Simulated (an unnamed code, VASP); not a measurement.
# The cost of calculations on MgAuI3

The system is a crystal of composition MgAuI3. A relaxation of cell and atoms at the r²SCAN+rVV10 level (10 atoms, 4×4×4 k mesh) took 2.0 min in the unnamed code, on 4 threads of an Arm Neoverse V2.

Starting cell: 10 atoms, space group R-3, edges of 8.201 Å, angles of 53.3°, 32.87 Å³ per atom. Relaxation of cell and atoms, run with the unnamed code. Further output: fields on a grid. Settings: plane waves to 500 eV with PAW; a 4×4×4 k mesh; no spin polarisation. r²SCAN+rVV10 took 2.0 min on 4 threads of an Arm Neoverse V2. Result: relaxed volume 32.69 Å³/atom, gap 2.58 eV.

The cell is the same as at the start above. Single point with forces and stress, computed with VASP 6.6.1. Settings: plane waves to 600 eV with PAW (Au, I, Mg); a 4×4×4 k mesh; no spin polarisation; PBEsol. Result: gap 2.08 eV, pressure −0.1 GPa, largest force 0.009 eV/Å.

The r²SCAN+rVV10 run was launched with `dft run input.yaml --threads 4 --pin off --max-ram 4608MiB --backend cpu --events-out ev --progress --plain --runs-dir out`.

Each time is the wall time of a single run on a host shared with other jobs, which makes it rough. The times of the unnamed code are those of a development build of December 2026. Gaps are read on the k mesh, which can miss the band edges. The results hold for the settings shown, and need not be converged.
